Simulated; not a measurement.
# What PBE and r²SCAN cost for In6As

The system is a crystal of composition In6As. A run at the r²SCAN level (14 atoms, 8×8×2 k mesh) needed 3.0 min, on 1 thread of an Intel Xeon at 2.7 GHz. Every run below took under five minutes.

Cell: 14 atoms, space group P4/nmm, edges of 4.664, 4.664 and 18.007 Å, angles of 90°, 27.98 Å³ per atom. Single points with forces and stress, run with an electronic-structure code. Settings: no spin polarisation. Each one ran with 1 thread of an Intel Xeon at 2.7 GHz.
- PBE (plane waves to 420 eV with PAW; 6×6×2 mesh): 49 s; no gap, pressure 0.1 GPa, largest force 0.055 eV/Å
- r²SCAN (plane waves to 500 eV with PAW; 8×8×2 mesh): 3.0 min; no gap, pressure −1.6 GPa, largest force 0.179 eV/Å

No ratio is drawn from the two times, since the runs differ in settings.

The r²SCAN run was launched with `dft run input.yaml --threads 1 --pin off --max-ram 2560MiB --backend cpu --events-out ev --progress --plain --runs-dir out`.

Each time is the wall time of a single run on a host shared with other jobs, which makes it rough. The program was a development build of December 2026, and later builds may differ in speed. Results belong to these settings; their convergence is not shown here.
